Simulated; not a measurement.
Timings for CH6BFOSi: PBE, CCSD(T) and more

CH6BFOSi (SMILES BO[SiH](C)F) has 11 atoms, and is taken here as neutral and with spin multiplicity 1. A run at the CCSD(T)/def2-TZVPP level (250 basis functions) took 2.3 min, on 4 threads of an Arm Neoverse V2. Every run below took under five minutes.

Neighbour distances include: Si–F 1.59 Å, Si–O 1.65 Å, Si–C 1.84 Å, B–O 1.35 Å. Single points, computed with an electronic-structure code. Each run used 4 threads of an Arm Neoverse V2.

Method     Basis                       Energy (hartree)  Correlation energy (hartree)  HOMO–LUMO gap (eV)  Dipole (D)  Wall time  Notes
PBE-D4     def2-TZVPP (250 functions)  −530.96581        –                             5.31                1.88        2.0 s      also forces
r²SCAN-D4  def2-TZVPP (250 functions)  −531.25137        –                             6.07                1.87        4.2 s      also forces
PBE0-D4    def2-TZVPP (250 functions)  −531.01331        –                             7.82                –           2.4 s
ωB97M-V    def2-TZVPP (250 functions)  −531.29103        –                             12.07               1.85        9.5 s      also forces
ωB97X-V    def2-TZVPP (250 functions)  −531.27644        –                             12.50               –           6.5 s
B2PLYP     def2-TZVPP (250 functions)  −531.11509        –                             –                   –           4.4 s      9 frozen orbitals
MP2        def2-QZVPP (478 functions)  −530.54274        −0.95022                      –                   –           18 s       9 frozen orbitals
CCSD(T)    def2-TZVPP (250 functions)  −530.51897        −0.94809                      –                   –           2.3 min    9 frozen orbitals

At the same numerical settings on the same kind of machine, r²SCAN-D4/def2-TZVPP took about 2.1 times as long as PBE-D4/def2-TZVPP, and ωB97M-V/def2-TZVPP about 4.6 times. No ratio to PBE-D4/def2-TZVPP is drawn for the other higher levels, since the runs differ in settings.

The CCSD(T)/def2-TZVPP run was launched with:
    dft run in.yaml --threads 4 --pin off --events-out ev --progress --plain --max-ram 10444MiB

Times are wall-clock times, each measured once on a shared host, where other jobs can slow it. The program was a development build of December 2026, and later builds may differ in speed. Unless noted, its times include a search for a lower state from other starts. The results hold for the settings shown, and need not be converged.
